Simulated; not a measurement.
# C4H4F3N3: results and run times by method

C4H4F3N3 (SMILES Nn1ccnc1C(F)(F)F) has 14 atoms, and is taken here as neutral and with spin multiplicity 1. A run at the CCSD(T)/def2-SVP level (160 basis functions) needed 3.8 min, on 2 threads of an Intel Xeon at 2.5 GHz (Skylake/Cascade Lake). Every run below took under five minutes.

Neighbour distances include: C–F 1.33 to 1.35 Å, N–N 1.39 Å, C–N 1.31 to 1.38 Å, C–C 1.38 to 1.50 Å. Single points, run with an electronic-structure code. Each one ran with 2 threads of an Intel Xeon at 2.5 GHz (Skylake/Cascade Lake).

| Method | Basis | Energy (hartree) | Correlation energy (hartree) | Wall time | Notes |
| --- | --- | --- | --- | --- | --- |
| MP2 | def2-TZVPP (366 functions) | −617.65175 | −1.97709 | 55 s | 10 frozen orbitals |
| CCSD(T) | def2-SVP (160 functions) | −616.58577 | −1.64308 | 3.8 min | 10 frozen orbitals |

No ratio is drawn from the two times, since the runs differ in settings.

Another geometry was used too. Neighbour distances include: C–F 1.33 to 1.35 Å, N–N 1.39 Å, C–N 1.31 to 1.37 Å, C–C 1.37 to 1.49 Å. Single point, computed with an electronic-structure code. Settings: def2-SVP (160 functions); no search from other starts. r²SCAN-D4 took 6.6 s on 2 threads of an Intel Xeon at 2.5 GHz (Skylake/Cascade Lake). Result: energy −617.82401 hartree, HOMO–LUMO gap 5.36 eV.

The CCSD(T)/def2-SVP run was launched with `dft run input.yaml --threads 2 --pin off --max-ram 5220MiB --events-out events.jsonl --progress --plain --runs-dir runs`.

Times are wall-clock times, each measured once on a host shared with other jobs, which makes it rough. The program was a development build of December 2026, and later builds may differ in speed. Unless noted, its times include a search for a lower state from other starts. The results hold for the settings shown, and need not be converged.
